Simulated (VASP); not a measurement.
AuSi7O16: results and run times by method

The system is a supercell of composition AuSi7O16 with a charge of −1 per cell. A run at the r²SCAN level (24 atoms, 3×3×3 k mesh) needed 25 min in VASP, with 1 MPI rank on an Intel Xeon (Emerald Rapids).

Cell: 24 atoms, edges of 8.132, 8.132 and 6.976 Å, angles of 64.6°, 64.6° and 50.8°, 13.11 Å³ per atom. Single points with forces and stress, run with VASP 6.6.1. Settings: a 3×3×3 k mesh; no spin polarisation.

Method  Basis                    Largest force (eV/Å)  Wall time  Hardware                                               Notes
PBE     PAW (Au, O, Si), 520 eV  0.087                 8.9 min    1 MPI rank, Intel Xeon Platinum 8259CL (Cascade Lake)  also fields on a grid
r²SCAN  PAW (Au, O, Si), 580 eV  0.394                 25 min     1 MPI rank, Intel Xeon (Emerald Rapids)                also field gradients

No cost ratio is given, since the runs differ in hardware and settings. The time of r²SCAN includes a first step with PBE, which took 6.4 min.

Each step of the r²SCAN run was launched with:
    mpirun -np 1 vasp_std > vasp.out

Each time is the wall time of a single run on a host shared with other jobs, which makes it rough. Results belong to these settings; their convergence is not shown here.
